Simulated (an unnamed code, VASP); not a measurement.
# How long does r²SCAN take for CsIrF6?

The system is a crystal of composition CsIrF6. A run at the r²SCAN level (8 atoms, 6×6×6 k mesh) took 15 min in VASP, with 1 MPI rank on an Intel Xeon.

Cell: 8 atoms, space group R-3, edges of 5.374 Å, angles of 96°, 19.06 Å³ per atom. Single point with forces and stress, run with the unnamed code. Settings: plane waves to 420 eV with PAW; a 4×4×4 k mesh; no spin polarisation; PBE. Result: no gap, pressure 1.9 GPa, largest force 0.418 eV/Å.

Another cell: 8 atoms, space group R-3, edges of 5.282 Å, angles of 96°, 18.10 Å³ per atom. Single point with forces, stress and fields on a grid, run with VASP 6.6.1. Settings: plane waves to 660 eV with PAW (Cs_sv, F, Ir); a 6×6×6 k mesh; no spin polarisation. r²SCAN took 15 min with 1 MPI rank on an Intel Xeon. Result: no gap, pressure 5.1 GPa, largest force 1.435 eV/Å.

The forces show that the atoms are well away from equilibrium. The time of r²SCAN includes a first step with PBE, which took 4.5 min.

Each step of the r²SCAN run was launched with `mpirun -np 1 vasp_std > vasp.out`.

Each time is the wall time of a single run on a shared host, where other jobs can slow it. The unnamed code was a development build of December 2026. Results belong to these settings; their convergence is not shown here.
